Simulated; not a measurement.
How long does CCSD(T) take for C5H5FO2?

C5H5FO2 (SMILES COc1ccc(F)o1) has 13 atoms, and is taken here as neutral and with spin multiplicity 1. A run at the CCSD(T)/def2-SVP level (137 basis functions) took 49 s, on 2 threads of an Arm Neoverse V2.

Neighbour distances: C–F 1.31 Å, C–O 1.33 to 1.40 Å, C–C 1.35 to 1.44 Å, C–H 1.09 to 1.10 Å. Single points, run with an electronic-structure code. Each run used 2 threads of an Arm Neoverse V2.

Method   Basis                       Energy (hartree)  Correlation energy (hartree)  HOMO–LUMO gap (eV)  Dipole (D)  Wall time  Notes
PBE0     def2-SVPD (209 functions)   −443.00014        –                             6.64                3.11        8.7 s      also forces
MP2      def2-TZVPP (318 functions)  −443.04035        −1.50316                      –                   –           13 s       8 frozen orbitals
CCSD(T)  def2-SVP (137 functions)    −442.29499        −1.27839                      –                   –           49 s       8 frozen orbitals

No ratio to PBE0/def2-SVPD is drawn for MP2/def2-TZVPP or CCSD(T)/def2-SVP, since the runs differ in settings.

Another geometry was used too. Neighbour distances: C–F 1.33 Å, C–O 1.34 to 1.42 Å, C–C 1.35 to 1.42 Å, C–H 1.07 to 1.09 Å. Single point, computed with an electronic-structure code. Settings: def2-SVP (137 functions); no search from other starts. r²SCAN-D4 took 3.6 s on 2 threads of an Arm Neoverse V2. Result: energy −443.21838 hartree, HOMO–LUMO gap 4.93 eV.

The CCSD(T)/def2-SVP run was launched with:
    dft run input.yaml --threads 2 --pin off --max-ram 5220MiB --events-out events.jsonl --progress --plain --runs-dir runs

Each time is the wall time of a single run on a host shared with other jobs, which makes it rough. The times of the program are those of a development build of December 2026. Unless noted, its times include a search for a lower state from other starts. The results hold for the settings shown, and need not be converged.
